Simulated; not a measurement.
# Timings for In9P10H28: PBE, PBE0 and more

In9P10H28 has 47 atoms, and is taken here as neutral and with spin multiplicity 2. A run at the PBE0-D4/def2-SVP level (554 basis functions) took 31 s, on one NVIDIA H100 GPU and 2 threads of an AMD EPYC 7R13 (Zen 3). Every run below took under a minute.

Neighbour distances: In–P 2.52 to 2.69 Å, In–H 1.72 to 1.76 Å, P–H 1.43 to 1.44 Å. Single points, computed with an electronic-structure code. Settings: def2-SVP (554 functions); unrestricted; no search from other starts; density fitting; core potential. Each run used one NVIDIA H100 GPU and 2 threads of an AMD EPYC 7R13 (Zen 3).
- PBE-D4 (started from an earlier run): 19 s; energy −5139.15098 hartree
- PBE0-D4: 31 s; energy −5139.48617 hartree
- r²SCANh-D4 (started from an earlier run): 41 s; energy −5140.98166 hartree

No ratio to PBE-D4 is drawn for PBE0-D4 or r²SCANh-D4, because of different settings or a start from an earlier run.

The PBE0-D4 run was launched with `dft run in.yaml --threads 2 --pin off --events-out ev --progress --plain --max-ram 32768MiB --backend cuda --devices 0, --max-vram 18GiB`.

Times are wall-clock times, each measured once on a shared host, where other jobs can slow it. Other jobs may have used the GPU too. The times of the program are those of a development build of December 2026. The results hold for the settings shown, and need not be converged.
